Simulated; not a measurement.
# How long does r²SCAN take for MgScRh2?

The system is a crystal of composition MgScRh2. A relaxation of cell and atoms at the r²SCAN level (4 atoms, 12×12×12 k mesh) finished in 73 s, on 1 thread of an Arm Neoverse V2. Every run below took under five minutes.

Starting cell: 4 atoms, space group Fm-3m, edges of 4.458 Å, angles of 60°, 15.66 Å³ per atom. Relaxations of cell and atoms, computed with an electronic-structure code. Settings: a 12×12×12 k mesh; no spin polarisation.
- PBE (plane waves to 420 eV with PAW): 36 s on 1 thread of an Arm Neoverse V1; relaxed volume 15.97 Å³/atom, no gap
- r²SCAN (plane waves to 500 eV with PAW): 73 s on 1 thread of an Arm Neoverse V2; relaxed volume 15.60 Å³/atom, no gap

No cost ratio is given, since the runs differ in hardware and settings.

The r²SCAN run was launched with `dft run input.yaml --threads 1 --pin off --max-ram 2560MiB --backend cpu --events-out ev --progress --plain --runs-dir out`.

Each time is the wall time of a single run on a host shared with other jobs, which makes it rough. The program was a development build of December 2026, and later builds may differ in speed. Results belong to these settings; their convergence is not shown here.
